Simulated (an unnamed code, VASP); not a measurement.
# How long does HSE06 take for ScSi11N16?

The system is a supercell of composition ScSi11N16 with a charge of +1 per cell. A run at the HSE06 level (28 atoms, 1×1×1 shifted k mesh) finished in 16 s in the unnamed code, on 8 threads of an Arm Neoverse V2, building on an earlier run.

Cell: 28 atoms, edges of 7.663, 7.663 and 5.852 Å, angles of 90°, 90° and 120°, 10.63 Å³ per atom. Single points with forces, computed with the unnamed code. Settings: a 1×1×1 shifted k mesh; no spin polarisation. Each one ran with 8 threads of an Arm Neoverse V2.

| Method | Basis | Gap (eV) | Largest force (eV/Å) | Wall time | Notes |
| --- | --- | --- | --- | --- | --- |
| LDA | PAW (an earlier set), 420 eV | 0.18 | 0.104 | 1.7 s |  |
| PBE | PAW (an earlier set), 550 eV | 0.18 | 0.023 | 2.9 s |  |
| r²SCAN | PAW (an earlier set), 500 eV | 0.20 | 0.267 | 4.0 s |  |
| HSE06 | PAW (an earlier set), 420 eV | 0.71 | 0.273 | 16 s | started from an earlier run; also populations and analysis of states |

No ratio to PBE is drawn for r²SCAN or HSE06, since the runs differ in settings. The gap is 0.53 eV wider with HSE06 than with LDA. At one k point in this cell, the results of HSE06 may be off.

The cell is the same as above. Single points with forces and stress, computed with VASP 6.6.1. Settings: a 1×1×1 shifted k mesh; no spin polarisation.

| Method | Basis | Largest force (eV/Å) | Hardware | Notes |
| --- | --- | --- | --- | --- |
| PBE | PAW (N, Sc_sv, Si), 520 eV | 0.333 | 1 MPI rank, Intel Xeon Platinum 8481C (Sapphire Rapids) |  |
| r²SCAN | PAW (N, Sc_sv, Si), 580 eV | 0.332 | 1 MPI rank, Intel Xeon | symmetry off |
| HSE06 | PAW (N, Sc_sv, Si), 520 eV | 0.268 | 1 MPI rank, Intel Xeon | PRECFOCK = Fast; symmetry off |

The HSE06 (unnamed code) run was launched with `dft run input.yaml --threads 8 --pin off --max-ram 19783MiB --backend cpu --events-out ev --progress --plain --runs-dir out`.

Times are wall-clock times, each measured once on a host shared with other jobs, which makes it rough. The times of the unnamed code are those of a development build of December 2026. Gaps lie between the cell's highest filled and lowest empty level on the k mesh. The 1×1×1 mesh is coarse, and a denser one would cost more. Results belong to these settings; their convergence is not shown here.
